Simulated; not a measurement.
# LiSi24 at 2 levels of theory: results, times and hardware

The system is a supercell of composition LiSi24. A run at the HSE06 level (25 atoms, 1×1×1 shifted k mesh) finished in 12 s, on one NVIDIA H100 GPU and 4 threads of an AMD EPYC 7R13 (Zen 3).

Cell: 25 atoms, edges of 7.683, 7.683 and 11.525 Å, angles of 60°, 19.24 Å³ per atom. Single point with forces, populations and analysis of states, run with an electronic-structure code. Settings: plane waves to 420 eV with PAW; a 1×1×1 shifted k mesh; spin-polarised; symmetry off. HSE06 took 12 s on one NVIDIA H100 GPU and 4 threads of an AMD EPYC 7R13 (Zen 3). Result: largest force 0.085 eV/Å.

At one k point in this cell, the results of HSE06 may be off.

Starting cell: 25 atoms, edges of 7.683, 7.683 and 11.525 Å, angles of 60°, 19.24 Å³ per atom. Its atoms' positions may differ from those above. Relaxation of the atoms, run with an electronic-structure code. Further output: populations. Settings: plane waves to 420 eV with PAW; a 1×1×1 shifted k mesh; spin-polarised; symmetry off. PBEsol took 9.1 s on one NVIDIA H100 GPU and 4 threads of an AMD EPYC 7R13 (Zen 3). Result: gap 0.15 eV, net moment 1.00 μB.

The HSE06 run was launched with `dft run in.yaml --threads 4 --pin off --max-ram 42750MiB --runs-dir r --events-out ev --progress --plain --backend cuda --devices 0, --max-vram 37GiB`.

Times are wall-clock times, each measured once on a shared host, where other jobs can slow it. Other jobs may have used the GPU too. The program was a development build of December 2026, and later builds may differ in speed. With spin, its times can include a search for a lower state. Gaps lie between the cell's highest filled and lowest empty level on the k mesh. The 1×1×1 mesh is coarse, and a denser one would cost more. The results hold for the settings shown, and need not be converged.
